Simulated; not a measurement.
# SiO3 at 10 levels of theory: results, times and hardware

SiO3 has 4 atoms, and is taken here as neutral and with spin multiplicity 3, which need not be its ground state. A run at the CCSDT(Q)/cc-pVDZ level (60 basis functions) finished in 44 s, on one NVIDIA H100 GPU and 2 threads of an AMD EPYC 7R13 (Zen 3). Every run below took under five minutes.

Neighbour distances: Si–O 1.55 Å. Single points, run with an electronic-structure code. Settings: cc-pVDZ (60 functions); unrestricted.

| Method | Energy (hartree) | Correlation energy (hartree) | Wall time | Hardware | Notes |
| --- | --- | --- | --- | --- | --- |
| BLYP | −515.05778 | – | 18 s | 1 thread, AMD EPYC 7R13 (Zen 3) |  |
| PBE | −514.69808 | – | 24 s | 1 thread, AMD EPYC 7R13 (Zen 3) |  |
| r²SCAN | −514.93920 | – | 2.0 min | 1 thread, AMD EPYC 7R13 (Zen 3) |  |
| HF | −513.45876 | – | 6.0 s | 1 thread, AMD EPYC 7R13 (Zen 3) |  |
| B3LYP | −515.07412 | – | 33 s | 1 thread, AMD EPYC 7R13 (Zen 3) |  |
| PBE0 | −514.69576 | – | 47 s | 1 thread, AMD EPYC 7R13 (Zen 3) |  |
| ωB97M-V | −514.97854 | – | 79 s | 1 thread, AMD EPYC 7R13 (Zen 3) |  |
| B2PLYP | −514.74170 | – | 43 s | 1 thread, AMD EPYC 7R13 (Zen 3) | 8 frozen orbitals |
| CCSD(T) | −514.05293 | −0.59813 | 52 s | 1 thread, AMD EPYC 7R13 (Zen 3) | 8 frozen orbitals |
| CCSDT(Q) | −514.06089 | −0.60608 | 44 s | 1 × NVIDIA H100 + 2 threads, AMD EPYC 7R13 (Zen 3) | 8 frozen orbitals |

No ratio to PBE is drawn for the higher levels, because of different hardware or searches for a lower state. Some correlated runs don't start from the lowest Hartree–Fock determinant. ⟨S²⟩ of the unrestricted determinant reaches 2.31, against 2.00 for a pure spin state. CCSDT(Q) lies 7.96 millihartree below CCSD(T). The T1 diagnostic reaches 0.070, so coupled cluster is less dependable here than usual.

The CCSDT(Q) run was launched with `dft run in.yaml --threads 2 --pin off --events-out ev --progress --plain --max-ram 24576MiB --backend cuda --devices 0, --max-vram 18GiB`.

Times are wall-clock times, each measured once on a host shared with other jobs, which makes it rough. Other jobs may have used the GPU too. The program was a development build of December 2026, and later builds may differ in speed. Unless noted, its times include a search for a lower state from other starts. The results hold for the settings shown, and need not be converged.
